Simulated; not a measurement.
# What PBE and B2PLYP cost for C6H8O

C6H8O has 15 atoms, and is taken here with a charge of +1 and with spin multiplicity 2. A run at the B2PLYP/def2-TZVPP level needed 25 s, on 4 threads of an Arm Neoverse V1. Every run below took under a minute.

Neighbour distances: C–O 1.34 Å, C–C 1.37 to 1.52 Å, C–H 1.08 to 1.10 Å. Single points, computed with an electronic-structure code. Settings: def2-TZVPP; unrestricted. Each run used 4 threads of an Arm Neoverse V1.

| Method | Energy (hartree) | Wall time | Notes |
| --- | --- | --- | --- |
| LDA | −305.76961 | 5.0 s |  |
| PBE-D4 | −308.10058 | 8.4 s |  |
| r²SCAN-D4 | −308.30851 | 18 s |  |
| B3LYP-D4 | −308.50157 | 15 s |  |
| PBE0-D4 | −308.12599 | 15 s |  |
| ωB97M-V | −308.34815 | 40 s |  |
| B2PLYP | −308.21283 | 25 s | 7 frozen orbitals |

No ratio to PBE-D4 is drawn for the higher levels, because of searches for a lower state.

The B2PLYP run was launched with `dft run input.yaml --threads 4 --pin off --max-ram 10240MiB --backend cpu --events-out ev --progress --plain --runs-dir out`.

Each time is the wall time of a single run on a shared host, where other jobs can slow it. The times of the program are those of a development build of December 2026. Unless noted, its times include a search for a lower state from other starts. The results hold for the settings shown, and need not be converged.
